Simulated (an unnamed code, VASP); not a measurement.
# The cost of calculations on Na2BeSiO4

The system is a periodic cell of composition Na2BeSiO4. A run at the r²SCAN level (32 atoms, 3×4×2 k mesh) needed 2.1 min in the unnamed code, on 1 thread of an Arm Neoverse V1.

Cell: 32 atoms, space group P2_1/c, edges of 7.010, 4.935 and 9.889 Å, angles of 90°, 10.69 Å³ per atom. Single points with forces, stress, populations and field gradients, computed with the unnamed code. Settings: a 3×4×2 k mesh; no spin polarisation. Each one ran with 1 thread of an Arm Neoverse V1.
- PBE (plane waves to 420 eV with PAW): 62 s; gap 4.83 eV, pressure 4.7 GPa, largest force 0.314 eV/Å
- r²SCAN (plane waves to 500 eV with PAW): 2.1 min; gap 5.49 eV, pressure 0.1 GPa, largest force 0.111 eV/Å

No ratio is drawn from the two times, since the runs differ in settings.

The cell is the same as above. Single point with forces, stress and field gradients, computed with VASP 6.6.1. Settings: plane waves to 520 eV with PAW (Be, Na_pv, O, Si); a 3×4×2 k mesh; no spin polarisation. r²SCAN result: gap 5.52 eV, pressure 0.2 GPa, largest force 0.067 eV/Å.

The r²SCAN (unnamed code) run was launched with `dft run input.yaml --threads 1 --pin off --max-ram 2560MiB --backend cpu --events-out ev --progress --plain --runs-dir out`.

Times are wall-clock times, each measured once on a host shared with other jobs, which makes it rough. The unnamed code was a development build of December 2026, and later builds may differ in speed. Gaps are read on the k mesh, which can miss the band edges. Results belong to these settings; their convergence is not shown here.
